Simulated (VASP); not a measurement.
# How long does r²SCAN take for In27SbAs26?

The system is a supercell of composition In27SbAs26. A run at the r²SCAN level (54 atoms, 2×2×2 k mesh) took 3.3 h in VASP, with 1 MPI rank on an AMD EPYC (Zen 5).

Cell: 54 atoms, edges of 12.804 Å, angles of 60°, 27.49 Å³ per atom. Single points with forces and stress, computed with VASP 6.6.1. Settings: a 2×2×2 k mesh; no spin polarisation.
- PBE (plane waves to 520 eV with PAW (As, In_d, Sb)): 2.2 min on one NVIDIA H100 GPU and 1 MPI rank on an AMD EPYC 7R13 (Zen 3); no gap, pressure 5.0 GPa, largest force 0.021 eV/Å
- r²SCAN (plane waves to 440 eV with PAW (As, In_d, Sb); also field gradients): 3.3 h with 1 MPI rank on an AMD EPYC (Zen 5); gap 0.27 eV, pressure 2.8 GPa, largest force 0.033 eV/Å

No cost ratio is given, since the runs differ in hardware and settings. The time of r²SCAN includes a first step with PBE, which took 39 min.

Each step of the r²SCAN run was launched with `mpirun -np 1 vasp_std > vasp.out`.

Each time is the wall time of a single run on a shared host, where other jobs can slow it. Gaps lie between the cell's highest filled and lowest empty level on the k mesh. Results belong to these settings; their convergence is not shown here.
